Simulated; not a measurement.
# CH4CuFNSi: results and run times by method

CH4CuFNSi (SMILES C[N+]([Cu])=[SiH]F) has 9 atoms, and is taken here with a charge of +1 and with spin multiplicity 1. A run at the r²SCAN-D4/def2-SVP level (111 basis functions) finished in 2.4 s, on 2 threads of an Arm Neoverse V1. Every run below took under ten seconds.

Neighbour distances include: Cu–N 2.01 Å, Si–F 1.59 Å, Si–N 1.65 Å, C–N 1.48 Å. Single points, run with an electronic-structure code. Each one ran with 2 threads of an Arm Neoverse V1.
- r²SCAN-D4 (def2-SVP, 111 functions; no search from other starts): 2.4 s; energy −2124.28714 hartree
- HF (STO-3G, 46 functions): 2.9 s; energy −2097.29792 hartree

No ratio is drawn from the two times, since the runs differ in settings.

The r²SCAN-D4/def2-SVP run was launched with `dft run input.yaml --threads 2 --pin off --max-ram 4350MiB --events-out events.jsonl --progress --plain --runs-dir runs`.

Each time is the wall time of a single run on a host shared with other jobs, which makes it rough. The program was a development build of December 2026, and later builds may differ in speed. Unless noted, its times include a search for a lower state from other starts. Results belong to these settings; their convergence is not shown here.
